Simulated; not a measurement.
# What PBE and CCSDT(Q) cost for CGaO

CGaO has 3 atoms, and is taken here with a charge of +1 and with spin multiplicity 3, which need not be its ground state. A run at the CCSDT(Q)/cc-pVDZ level (55 basis functions) needed 32 s, on 1 thread of an Arm Neoverse V2. Every run below took under a minute.

Neighbour distances: Ga–C 1.84 Å, C–O 1.16 Å. Single points, computed with an electronic-structure code.

| Method | Basis | Energy (hartree) | Correlation energy (hartree) | Wall time | Hardware | Notes |
| --- | --- | --- | --- | --- | --- | --- |
| PBE | cc-pVDZ (55 functions) | −2037.34455 | – | 3.1 s | 1 thread, Arm Neoverse V2 | unrestricted |
| r²SCAN | cc-pVDZ (55 functions) | −2037.68662 | – | 8.5 s | 1 thread, Arm Neoverse V2 | unrestricted |
| HF | cc-pVDZ (55 functions) | −2035.60579 | – | 1.9 s | 1 thread, Arm Neoverse V2 | unrestricted |
| B3LYP | cc-pVDZ (55 functions) | −2037.80032 | – | 4.4 s | 1 thread, Arm Neoverse V2 | unrestricted |
| PBE0 | cc-pVDZ (55 functions) | −2037.37730 | – | 3.6 s | 1 thread, Arm Neoverse V2 | unrestricted |
| ωB97M-V | cc-pVDZ (55 functions) | −2037.62435 | – | 13 s | 1 thread, Arm Neoverse V2 | unrestricted |
| B2PLYP | cc-pVDZ (55 functions) | −2037.24933 | – | 5.5 s | 1 thread, Arm Neoverse V2 | 16 frozen orbitals; unrestricted |
| RPA@PBE | cc-pVDZ (55 functions) | −2036.06848 | −0.50248 | 5.5 s | 1 thread, Arm Neoverse V2 | 16 frozen orbitals; unrestricted |
| BCCD | cc-pVDZ (55 functions) | −2035.93101 | −0.32522 | 8.5 s | 1 thread, Arm Neoverse V2 | 16 frozen orbitals; unrestricted |
| CCSD(T) | cc-pVDZ (55 functions) | −2035.94645 | −0.34066 | 8.5 s | 1 thread, Arm Neoverse V2 | 16 frozen orbitals; unrestricted |
| CCSD(T) | def2-TZVPP (110 functions) | −2036.08699 | −0.41394 | 21 s | 1 × NVIDIA H100 + 2 threads, AMD EPYC 7R13 (Zen 3) | 16 frozen orbitals; restricted open-shell |
| CCSDT(Q) | cc-pVDZ (55 functions) | −2035.94889 | −0.34309 | 32 s | 1 thread, Arm Neoverse V2 | 16 frozen orbitals; unrestricted |

No ratio to PBE/cc-pVDZ is drawn for the higher levels, because of different hardware or settings or searches for a lower state. CCSDT(Q)/cc-pVDZ lies 2.44 millihartree below CCSD(T)/cc-pVDZ.

The CCSDT(Q)/cc-pVDZ run was launched with `dft run in.yaml --threads 1 --pin off --events-out ev --progress --plain --max-ram 2393MiB`.

Each time is the wall time of a single run on a host shared with other jobs, which makes it rough. Other jobs may have used the GPU too. The times of the program are those of a development build of December 2026. Unless noted, its times include a search for a lower state from other starts. The results hold for the settings shown, and need not be converged.
